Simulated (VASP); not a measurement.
# How long does r²SCAN take for Ba2InO3Br?

The system is a crystal of composition Ba2InO3Br. A run at the r²SCAN level (14 atoms, 6×6×2 k mesh) took 12 min in VASP, with 4 MPI ranks on an Intel Xeon Platinum 8375C (Ice Lake).

Cell: 14 atoms, space group P4/nmm, edges of 4.314, 4.314 and 15.733 Å, angles of 90°, 20.92 Å³ per atom. Single points with forces, stress and field gradients, run with VASP 6.6.1. Settings: a 6×6×2 k mesh; no spin polarisation.
- PBE (plane waves to 520 eV with PAW (Ba_sv, Br, In_d, O)): 11 min with 1 MPI rank on an AMD EPYC 7R13 (Zen 3); gap 1.79 eV, pressure 0.0 GPa, largest force 0.043 eV/Å
- r²SCAN (plane waves to 580 eV with PAW (Ba_sv, Br, In_d, O)): 12 min with 4 MPI ranks on an Intel Xeon Platinum 8375C (Ice Lake); gap 2.31 eV, pressure −2.0 GPa, largest force 0.242 eV/Å

No cost ratio is given, since the runs differ in hardware and settings. The time of r²SCAN includes a first step with PBE, which took 3.6 min. A busy host probably lengthened the run of PBE.

Each step of the r²SCAN run was launched with `mpirun -np 4 vasp_std > vasp.out`.

Times are wall-clock times, each measured once on a host shared with other jobs, which makes it rough. Gaps are read on the k mesh, which can miss the band edges. Results belong to these settings; their convergence is not shown here.
